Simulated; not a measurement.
# Timings for C5Si3: PBE, CCSD(T) and more

C5Si3 has 8 atoms, and is taken here with a charge of +1 and with spin multiplicity 2. A run at the CCSD(T)/def2-SVP level (124 basis functions) needed 38 s, on 4 threads of an Arm Neoverse V1, building on an earlier run.

Neighbour distances: Si–C 1.77 to 1.97 Å, C–C 1.41 to 1.48 Å. Single points, run with an electronic-structure code. Settings: unrestricted; no search from other starts. Hardware for each run: 4 threads of an Arm Neoverse V1.

| Method | Basis | Energy (hartree) | Correlation energy (hartree) | Wall time | Notes |
| --- | --- | --- | --- | --- | --- |
| PBE-D4 | def2-TZVP (266 functions) | −1057.95441 | – | 7.0 s | started from an earlier run |
| r²SCAN-D4 | def2-TZVP (266 functions) | −1058.41165 | – | 18 s | started from an earlier run |
| PBE0-D4 | def2-TZVP (266 functions) | −1058.01374 | – | 15 s |  |
| CCSD(T) | def2-SVP (124 functions) | −1056.13214 | −0.94039 | 38 s | 20 frozen orbitals; started from an earlier run |

No ratio to PBE-D4/def2-TZVP is drawn for r²SCAN-D4/def2-TZVP, PBE0-D4/def2-TZVP or CCSD(T)/def2-SVP, because of different settings or a start from an earlier run.

The CCSD(T)/def2-SVP run was launched with `dft run in.yaml --threads 4 --pin off --events-out ev --progress --plain --max-ram 8704MiB`.

Times are wall-clock times, each measured once on a host shared with other jobs, which makes it rough. The program was a development build of December 2026, and later builds may differ in speed. Results belong to these settings; their convergence is not shown here.
